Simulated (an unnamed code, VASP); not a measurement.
# What HSE06 cost for Ga10P10

The system is a slab of composition Ga10P10. A run at the HSE06 level (20 atoms, 4×3×1 k mesh) took 14 s in the unnamed code, on one NVIDIA GB200 GPU and 8 threads of an Arm Neoverse V2.

Cell: 20 atoms, edges of 3.846, 5.438 and 30.305 Å, angles of 90°. Single points with forces, populations and analysis of states, run with the unnamed code. Settings: a 4×3×1 k mesh; no spin polarisation. Each run used one NVIDIA GB200 GPU and 8 threads of an Arm Neoverse V2.
- r²SCAN (plane waves to 500 eV with PAW): 2.6 s; gap 1.33 eV, largest force 0.117 eV/Å
- HSE06 (plane waves to 420 eV with PAW): 14 s; gap 1.74 eV, largest force 0.134 eV/Å

No cost ratio is given, since the runs differ in settings.

The cell is the same as above. Single points with forces and stress, run with VASP 6.6.1. Settings: no spin polarisation.
- PBEsol (plane waves to 400 eV with PAW (Ga_d, P); 6×4×1 mesh; also fields on a grid): gap 0.99 eV, largest force 0.015 eV/Å
- r²SCAN (plane waves to 440 eV with PAW (Ga_d, P); 4×3×1 mesh): gap 1.33 eV, largest force 0.126 eV/Å

Another structure of this composition, at the start: 20 atoms, edges of 3.831, 6.322 and 28.377 Å, angles of 90°. Relaxation of the atoms, run with the unnamed code. Settings: plane waves to 500 eV with PAW (an earlier set); a 5×4×1 k mesh; no spin polarisation. r²SCAN+rVV10 took 8.0 min on 4 threads of an Arm Neoverse V1. Result: gap 1.68 eV.

The HSE06 run was launched with `dft run in.yaml --threads 8 --pin off --max-ram 118750MiB --runs-dir r --events-out ev --progress --plain --backend cuda --devices 0, --max-vram 170GiB`.

Each time is the wall time of a single run on a host shared with other jobs, which makes it rough. Other jobs may have used the GPU too. The times of the unnamed code are those of a development build of December 2026. Gaps lie between the cell's highest filled and lowest empty level on the k mesh. Results belong to these settings; their convergence is not shown here.
